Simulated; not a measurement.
# What r²SCAN and CCSD(T) cost for C4H7BCl2

C4H7BCl2 (SMILES C=C(CC)B(Cl)Cl) has 14 atoms, and is taken here as neutral and with spin multiplicity 1. A run at the CCSD(T)/def2-SVP level (141 basis functions) needed 20 s, on 4 threads of an Arm Neoverse V2. Every run below took under a minute.

Neighbour distances: B–Cl 1.76 to 1.77 Å, C–C 1.35 to 1.53 Å, B–C 1.56 Å, C–H 1.09 to 1.10 Å. Single points, computed with an electronic-structure code. Each one ran with 4 threads of an Arm Neoverse V2.

| Method | Basis | Energy (hartree) | Correlation energy (hartree) | Wall time | Notes |
| --- | --- | --- | --- | --- | --- |
| MP2 | def2-TZVPP (337 functions) | −1100.54272 | −1.14646 | 8.4 s | 15 frozen orbitals |
| CCSD(T) | def2-SVP (141 functions) | −1099.89672 | −1.00480 | 20 s | 15 frozen orbitals |

No ratio is drawn from the two times, since the runs differ in settings.

Another geometry was used too. Neighbour distances: B–Cl 1.72 Å, C–C 1.34 to 1.53 Å, B–C 1.56 Å, C–H 1.08 to 1.09 Å. Single point, run with an electronic-structure code. Settings: def2-SVP (141 functions); no search from other starts. r²SCAN-D4 took 1.6 s on 4 threads of an Arm Neoverse V2. Result: energy −1101.37457 hartree.

The CCSD(T)/def2-SVP run was launched with `dft run input.yaml --threads 4 --pin off --max-ram 7830MiB --events-out events.jsonl --progress --plain --runs-dir runs`.

Each time is the wall time of a single run on a shared host, where other jobs can slow it. The times of the program are those of a development build of December 2026. Unless noted, its times include a search for a lower state from other starts. The results hold for the settings shown, and need not be converged.
